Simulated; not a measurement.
# The cost of calculations on Al2H2Br2Cl2

Al2H2Br2Cl2 (SMILES [Cl][AlH-]1[Br+][AlH-]([Cl])[Br+]1) has 8 atoms, and is taken here as neutral and with spin multiplicity 1. A run at the CCSD(T)/def2-SVP level (146 basis functions) finished in 26 s, on 4 threads of an Arm Neoverse V1. Every run below took under a minute.

Neighbour distances: Al–Br 2.45 Å, Al–Cl 2.09 Å, Al–H 1.56 Å. Single points, computed with an electronic-structure code. Each run used 4 threads of an Arm Neoverse V1.

| Method | Basis | Energy (hartree) | Correlation energy (hartree) | HOMO–LUMO gap (eV) | Dipole (D) | Wall time | Notes |
| --- | --- | --- | --- | --- | --- | --- | --- |
| LDA | def2-TZVPP (292 functions) | −6542.91883 | – | 5.88 | – | 2.6 s |  |
| revPBE-D4 | def2-TZVPP (292 functions) | −6554.41820 | – | 6.16 | – | 4.2 s |  |
| B97M-V | def2-TZVPP (292 functions) | −6553.84983 | – | 6.82 | – | 19 s |  |
| r²SCAN-D4 | def2-TZVPP (292 functions) | −6554.98860 | – | 6.80 | 1.70 | 12 s | also forces |
| HF | def2-SVPD (200 functions) | −6548.09690 | – | – | 2.13 | 7.5 s | unrestricted; also forces |
| BHLYP-D4 | def2-TZVPP (292 functions) | −6555.13284 | – | 10.25 | – | 12 s |  |
| HSE06-D4 | def2-TZVPP (292 functions) | −6553.98877 | – | 7.41 | – | 12 s |  |
| PBE0-D4 | def2-TZVPP (292 functions) | −6554.00768 | – | 8.17 | – | 11 s |  |
| PBE-QIDH | def2-TZVPP (292 functions) | −6553.04494 | – | – | – | 16 s | 38 frozen orbitals |
| MP2 | def2-TZVPP (292 functions) | −6550.28067 | −1.08908 | – | – | 9.5 s | 38 frozen orbitals |
| RPA@PBE | def2-TZVPP (292 functions) | −6550.83592 | −1.72689 | – | – | 12 s | 38 frozen orbitals |
| CCSD(T) | def2-SVP (146 functions) | −6548.99082 | −0.91520 | – | – | 26 s | 38 frozen orbitals |

On like hardware and at like settings, PBE-QIDH/def2-TZVPP took about 5.9 times as long as LDA/def2-TZVPP, MP2/def2-TZVPP about 3.6 times and RPA@PBE/def2-TZVPP about 4.6 times. No ratio to LDA/def2-TZVPP is drawn for r²SCAN-D4/def2-TZVPP or CCSD(T)/def2-SVP, since the runs differ in settings.

The CCSD(T)/def2-SVP run was launched with `dft run in.yaml --threads 4 --pin off --events-out ev --progress --plain --max-ram 11315MiB`.

Each time is the wall time of a single run on a host shared with other jobs, which makes it rough. The times of the program are those of a development build of December 2026. Unless noted, its times include a search for a lower state from other starts. The results hold for the settings shown, and need not be converged.
